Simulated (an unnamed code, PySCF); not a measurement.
Timings for C4H7BF3P: r²SCAN, CCSD(T) and more

C4H7BF3P (SMILES C#CC[PH+](C)[B-](F)(F)F) has 16 atoms, and is taken here as neutral and with spin multiplicity 1. A run at the CCSD(T)/def2-SVP level (165 basis functions) needed 82 s in the unnamed code, on 4 threads of an Arm Neoverse V2.

Neighbour distances include: C–P 1.83 to 1.86 Å, B–P 2.16 Å, B–F 1.36 to 1.37 Å, C–C 1.21 to 1.45 Å. Single points, computed with the unnamed code. Each run used 4 threads of an Arm Neoverse V2.

Method   Basis                       Energy (hartree)  Correlation energy (hartree)  Wall time  Notes
MP2      def2-TZVPP (388 functions)  −821.28520        −1.65427                      14 s       13 frozen orbitals
CCSD(T)  def2-SVP (165 functions)    −820.32770        −1.39364                      82 s       13 frozen orbitals

No ratio is drawn from the two times, since the runs differ in settings.

Another geometry was used too. Neighbour distances include: C–P 1.82 to 1.84 Å, B–P 2.12 Å, B–F 1.34 to 1.36 Å, C–C 1.20 to 1.44 Å. NMR calculation with field gradients and fields on a grid, run with PySCF 2.14.0 (with in-house routines). Settings: pcSseg-1 (195 functions); density fitting; PBE0. Result: mean C shielding 143.0 ppm, mean H shielding 29.40 ppm, HOMO–LUMO gap 8.13 eV.

Neighbour distances include: C–P 1.82 to 1.84 Å, B–P 2.12 Å, B–F 1.34 to 1.36 Å, C–C 1.20 to 1.44 Å. Single point, run with the unnamed code. Settings: def2-SVP (165 functions); no search from other starts. r²SCAN-D4 took 2.5 s on 4 threads of an Arm Neoverse V2. Result: energy −821.75430 hartree.

The CCSD(T)/def2-SVP run was launched with:
    dft run input.yaml --threads 4 --pin off --max-ram 7830MiB --events-out events.jsonl --progress --plain --runs-dir runs

Each time is the wall time of a single run on a shared host, where other jobs can slow it. The times of the unnamed code are those of a development build of December 2026. Unless noted, its times include a search for a lower state from other starts. Results belong to these settings; their convergence is not shown here.
